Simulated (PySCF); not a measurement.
# C4H11OP: results and run times by method

C4H11OP (SMILES CPCCCO) has 17 atoms, and is taken here as neutral and with spin multiplicity 1. An NMR calculation at the PBE0/pcSseg-1 level (164 basis functions) took 20 s in PySCF, on 1 thread of an Arm Neoverse N1. Every run below took under a minute.

Neighbour distances include: C–P 1.85 to 1.87 Å, C–O 1.41 Å, C–C 1.52 to 1.53 Å, P–H 1.40 Å. NMR calculation, run with PySCF 2.14.0 (with in-house routines). Settings: pcSseg-1 (164 functions); density fitting. PBE0 took 20 s on 1 thread of an Arm Neoverse N1. Result: mean C shielding 152.0 ppm, mean H shielding 29.83 ppm, HOMO–LUMO gap 7.67 eV.

Another geometry was used too. Neighbour distances include: C–P 1.83 to 1.91 Å, C–O 1.40 Å, C–C 1.55 to 1.59 Å, P–H 1.40 Å. TDDFT calculation with polarisability, computed with PySCF 2.14.0 (with in-house routines). Settings: def2-SVPD (215 functions); density fitting. CAM-B3LYP (5 singlets and 2 triplets) took 32 s on 1 thread of an Arm Neoverse V2. Result: lowest singlet excitation 6.12 eV, HOMO–LUMO gap 8.99 eV.

Each time is the wall time of a single run on a shared host, where other jobs can slow it. The results hold for the settings shown, and need not be converged.
